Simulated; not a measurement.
# How long does CCSD(T) take for C5H6BOP?

C5H6BOP (SMILES Bc1ccpcc1O) has 14 atoms, and is taken here as neutral and with spin multiplicity 1. A run at the CCSD(T)/def2-SVP level (146 basis functions) took 2.7 min, on 2 threads of an AMD EPYC (Zen 3). Every run below took under five minutes.

Neighbour distances include: C–P 1.73 to 1.75 Å, C–O 1.34 Å, C–C 1.39 to 1.43 Å, B–C 1.53 Å. Single points, run with an electronic-structure code. Each one ran with 2 threads of an AMD EPYC (Zen 3).
- MP2 (def2-TZVPP, 343 functions; 12 frozen orbitals): 68 s; energy −634.47616 hartree, correlation energy −1.26537 hartree
- CCSD(T) (def2-SVP, 146 functions; 12 frozen orbitals): 2.7 min; energy −633.88807 hartree, correlation energy −1.12446 hartree

No ratio is drawn from the two times, since the runs differ in settings.

Another geometry was used too. Neighbour distances include: C–P 1.72 to 1.74 Å, C–O 1.35 Å, C–C 1.37 to 1.42 Å, B–C 1.54 Å. Single point, computed with an electronic-structure code. Settings: def2-SVP (146 functions); no search from other starts. r²SCAN-D4 took 10 s on 2 threads of an AMD EPYC (Zen 3). Result: energy −635.02886 hartree, HOMO–LUMO gap 3.01 eV.

The CCSD(T)/def2-SVP run was launched with `dft run input.yaml --threads 2 --pin off --max-ram 5220MiB --events-out events.jsonl --progress --plain --runs-dir runs`.

Times are wall-clock times, each measured once on a shared host, where other jobs can slow it. The program was a development build of December 2026, and later builds may differ in speed. Unless noted, its times include a search for a lower state from other starts. The results hold for the settings shown, and need not be converged.
